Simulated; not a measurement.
# NaSi23O48 at 3 levels of theory: results, times and hardware

The system is a supercell of composition NaSi23O48 with a charge of −2 per cell. A relaxation of the atoms at the HSE06 level (72 atoms, 1×1×1 shifted k mesh) needed 2.0 min, on one NVIDIA GB200 GPU and 8 threads of an Arm Neoverse V2. Every run below took under five minutes.

Cell: 72 atoms, edges of 10.042, 10.042 and 11.019 Å, angles of 90°, 90° and 120°, 13.36 Å³ per atom. Single points with forces, run with an electronic-structure code. Settings: a 1×1×1 k mesh; spin-polarised; total moment held. Each one ran with one NVIDIA H100 GPU and 4 threads of an AMD EPYC 7R13 (Zen 3).
- PBE (plane waves to 420 eV with PAW (an earlier set); started from an earlier run): 2.7 s; gap 0.14 eV, largest force 0.015 eV/Å, net moment 1.00 μB
- r²SCAN (plane waves to 500 eV with PAW (an earlier set)): 7.9 s; gap 0.15 eV, largest force 0.468 eV/Å, net moment 1.00 μB

No ratio is drawn from the two times, since the runs differ in settings.

Another structure of this composition, at the start: 72 atoms, edges of 9.902, 9.902 and 10.886 Å, angles of 90°, 90° and 120°, 12.84 Å³ per atom. Relaxation of the atoms, computed with an electronic-structure code. Further output: populations and analysis of states. Settings: plane waves to 420 eV with PAW; a 1×1×1 shifted k mesh; spin-polarised; symmetry off. HSE06 took 2.0 min on one NVIDIA GB200 GPU and 8 threads of an Arm Neoverse V2. Result: gap 1.51 eV, net moment 1.00 μB.

The HSE06 run was launched with `dft run in.yaml --threads 8 --pin off --max-ram 118750MiB --runs-dir r --events-out ev --progress --plain --backend cuda --devices 0, --max-vram 170GiB`.

Each time is the wall time of a single run on a shared host, where other jobs can slow it. Other jobs may have used the GPU too. The times of the program are those of a development build of December 2026. With spin, its times can include a search for a lower state. Gaps lie between the cell's highest filled and lowest empty level on the k mesh. The 1×1×1 mesh is coarse, and a denser one would cost more. Results belong to these settings; their convergence is not shown here.
